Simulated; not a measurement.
C8H4N2O5W: results and run times by method

C8H4N2O5W has 20 atoms, and is taken here as neutral and with spin multiplicity 3, which need not be its ground state. A run at the MP2/def2-SVP level (262 basis functions) took 33 s, on 4 threads of an Arm Neoverse V2, building on an earlier run. Every run below took under a minute.

Neighbour distances include: W–C 2.06 to 2.24 Å, C–O 1.16 to 1.18 Å, C–N 1.36 to 1.39 Å, C–C 1.37 Å. Single points, computed with an electronic-structure code. Settings: def2-SVP (262 functions); unrestricted; no search from other starts; core potential; started from an earlier run. Each one ran with 4 threads of an Arm Neoverse V2.

Method     Energy (hartree)  Correlation energy (hartree)  Wall time  Notes
PBE-D4     −858.65598        –                             13 s
r²SCAN-D4  −859.06412        –                             30 s
PBE0-D4    −858.55483        –                             23 s
MP2        −856.86473        −2.62333                      33 s       15 frozen orbitals

No ratio to PBE-D4 is drawn for r²SCAN-D4, PBE0-D4 or MP2, because of a start from an earlier run.

The MP2 run was launched with:
    dft run in.yaml --threads 4 --pin off --events-out ev --progress --plain --max-ram 6963MiB

Times are wall-clock times, each measured once on a shared host, where other jobs can slow it. The program was a development build of December 2026, and later builds may differ in speed. The results hold for the settings shown, and need not be converged.
